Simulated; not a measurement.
# Timings for C5H10BCl: r²SCAN, CCSD(T) and more

C5H10BCl (SMILES CCC=C(C)BCl) has 17 atoms, and is taken here as neutral and with spin multiplicity 1. A run at the CCSD(T)/def2-SVP level (152 basis functions) needed 33 s, on 4 threads of an Arm Neoverse V1.

Neighbour distances include: B–Cl 1.77 Å, C–C 1.36 to 1.54 Å, B–C 1.54 Å, C–H 1.10 to 1.11 Å. Single points, run with an electronic-structure code. Each run used 4 threads of an Arm Neoverse V1.

| Method | Basis | Energy (hartree) | Correlation energy (hartree) | Wall time | Notes |
| --- | --- | --- | --- | --- | --- |
| MP2 | def2-TZVPP (368 functions) | −680.60213 | −1.13606 | 11 s | 11 frozen orbitals |
| CCSD(T) | def2-SVP (152 functions) | −680.10026 | −1.02683 | 33 s | 11 frozen orbitals |

No ratio is drawn from the two times, since the runs differ in settings.

Another geometry was used too. Neighbour distances include: B–Cl 1.70 Å, C–C 1.34 to 1.53 Å, B–C 1.55 Å, C–H 1.09 Å. Single point, run with an electronic-structure code. Settings: def2-SVP (152 functions); no search from other starts. r²SCAN-D4 took 2.1 s on 4 threads of an Arm Neoverse V1. Result: energy −681.14345 hartree.

The CCSD(T)/def2-SVP run was launched with `dft run input.yaml --threads 4 --pin off --max-ram 7830MiB --events-out events.jsonl --progress --plain --runs-dir runs`.

Each time is the wall time of a single run on a shared host, where other jobs can slow it. The program was a development build of December 2026, and later builds may differ in speed. Unless noted, its times include a search for a lower state from other starts. Results belong to these settings; their convergence is not shown here.
